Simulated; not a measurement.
# The cost of calculations on LiNi2P2

The system is a crystal of composition LiNi2P2. A relaxation of cell and atoms at the r²SCAN level (5 atoms, 14×14×14 k mesh) needed 7.2 min, on 1 thread of an Arm Neoverse V2. Every run below took under ten minutes.

Starting cell: 5 atoms, space group I4/mmm, edges of 5.315 Å, angles of 138.5°, 138.5° and 60.1°, 13.04 Å³ per atom. Relaxations of cell and atoms, run with an electronic-structure code. Settings: no spin polarisation.

| Method | Basis | k mesh | Relaxed volume (Å³/atom) | Gap (eV) | Wall time | Hardware |
| --- | --- | --- | --- | --- | --- | --- |
| PBE | PAW, 420 eV | 12×12×12 | 13.10 | none | 1.7 min | 1 thread, Intel Xeon Platinum 8259CL (Cascade Lake) |
| r²SCAN | PAW, 500 eV | 14×14×14 | 12.75 | none | 7.2 min | 1 thread, Arm Neoverse V2 |

No ratio is drawn from the two times, since the runs differ in hardware and settings.

The r²SCAN run was launched with `dft run input.yaml --threads 1 --pin off --max-ram 2560MiB --backend cpu --events-out ev --progress --plain --runs-dir out`.

Each time is the wall time of a single run on a shared host, where other jobs can slow it. The times of the program are those of a development build of December 2026. Results belong to these settings; their convergence is not shown here.
